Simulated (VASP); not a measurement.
What PBE and r²SCAN cost for Ir

The system is a crystal of composition Ir. A run at the r²SCAN level (2 atoms, 3×12×4 k mesh) took 3.8 min in VASP, with 1 MPI rank on an Intel Xeon 6975P-C (Granite Rapids).

Cell: 2 atoms, space group Pmma, edges of 12.238, 2.233 and 7.193 Å, angles of 90°, 98.31 Å³ per atom. Single points with forces and stress, run with VASP 6.6.1. Settings: plane waves to 520 eV with PAW (Ir); no spin polarisation.

Method  k mesh         Gap (eV)  Pressure (GPa)  Wall time  Hardware                                                 Notes
PBE     1×2×1 shifted  none      4.3             32 s       1 MPI rank, Intel Xeon Platinum 8488C (Sapphire Rapids)  symmetry off
PBEsol  3×12×4         none      0.4             39 s       1 MPI rank, Intel Xeon 6975P-C (Granite Rapids)
r²SCAN  3×12×4         none      0.4             3.8 min    1 MPI rank, Intel Xeon 6975P-C (Granite Rapids)
r²SCAN  4×18×6         none      0.6             24 min     1 MPI rank, Intel Xeon Platinum 8259CL (Cascade Lake)    also fields on a grid

No ratio to PBE is drawn for r²SCAN (3×12×4 mesh) or r²SCAN (4×18×6 mesh), since the runs differ in hardware and settings. The times of r²SCAN (3×12×4 mesh) and r²SCAN (4×18×6 mesh) include a first step with PBE, which took 39 s and 3.8 min. A busy host probably lengthened the run of r²SCAN (3×12×4 mesh).

Each step of the r²SCAN (3×12×4 mesh) run was launched with:
    mpirun -np 1 vasp_std > vasp.out

Times are wall-clock times, each measured once on a host shared with other jobs, which makes it rough. The 1×2×1 mesh is coarse, and a denser one would cost more. Results belong to these settings; their convergence is not shown here.
